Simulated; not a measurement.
# The cost of calculations on WH5ClF

WH5ClF has 8 atoms, and is taken here as neutral and with spin multiplicity 2. A geometry optimisation at the B3LYP-D4/def2-SVP level (89 basis functions) needed 16 s, on 2 threads of an Intel Xeon 6975P-C (Granite Rapids). Every run below took under a minute.

Neighbour distances at the start: Cl–F 1.59 Å, W–H 1.68 to 1.73 Å. No bond of normal length joins WH5 and ClF, which come within 2.79 Å. Geometry optimisation, run with an electronic-structure code. Settings: def2-SVP (89 functions); unrestricted; core potential. B3LYP-D4 took 16 s on 2 threads of an Intel Xeon 6975P-C (Granite Rapids). Result: energy −629.73695 hartree, dipole 2.25 D.

Neighbour distances at the start: Cl–F 1.58 Å, W–H 1.68 to 1.73 Å. No bond of normal length joins WH5 and ClF, which come within 3.13 Å. Geometry optimisation, computed with an electronic-structure code. Settings: def2-SVP (89 functions); unrestricted; core potential. PBE0-D4 took 25 s on 2 threads of an AMD EPYC 7R43 (Zen 3). Result: energy −629.40496 hartree, dipole 2.89 D.

The B3LYP-D4 run was launched with `dft run input.yaml --threads 2 --pin off --max-ram 3072MiB --backend cpu --events-out ev --progress --plain --runs-dir out`.

Times are wall-clock times, each measured once on a shared host, where other jobs can slow it. The program was a development build of December 2026, and later builds may differ in speed. Unless noted, its times include a search for a lower state from other starts. Results belong to these settings; their convergence is not shown here.
